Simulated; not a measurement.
# Na3Li3 at 3 levels of theory: results, times and hardware

Na3Li3 has 6 atoms, and is taken here with a charge of −1 and with spin multiplicity 2. A run at the PBE0/def2-TZVPD level (156 basis functions) took 10 s, on 4 threads of an Arm Neoverse V2, building on an earlier run.

Neighbour distances: Na–Li 3.15 to 3.63 Å, Li–Li 2.66 to 2.96 Å. Single points, computed with an electronic-structure code. Settings: def2-TZVPD (156 functions); unrestricted; no search from other starts; started from an earlier run. Each run used 4 threads of an Arm Neoverse V2.

| Method | Energy (hartree) | Wall time |
| --- | --- | --- |
| PBE | −509.06280 | 4.0 s |
| r²SCAN | −509.35695 | 29 s |
| PBE0 | −509.11278 | 10 s |

No ratio to PBE is drawn for r²SCAN or PBE0, because of a start from an earlier run. The highest filled level lies above zero in at least one run, where the extra charge is then held only by the finite basis. ⟨S²⟩ of the unrestricted determinant reaches 0.93, against 0.75 for a pure spin state.

The PBE0 run was launched with `dft run in.yaml --threads 4 --pin off --events-out ev --progress --plain --max-ram 3916MiB`.

Times are wall-clock times, each measured once on a host shared with other jobs, which makes it rough. The program was a development build of December 2026, and later builds may differ in speed. Results belong to these settings; their convergence is not shown here.
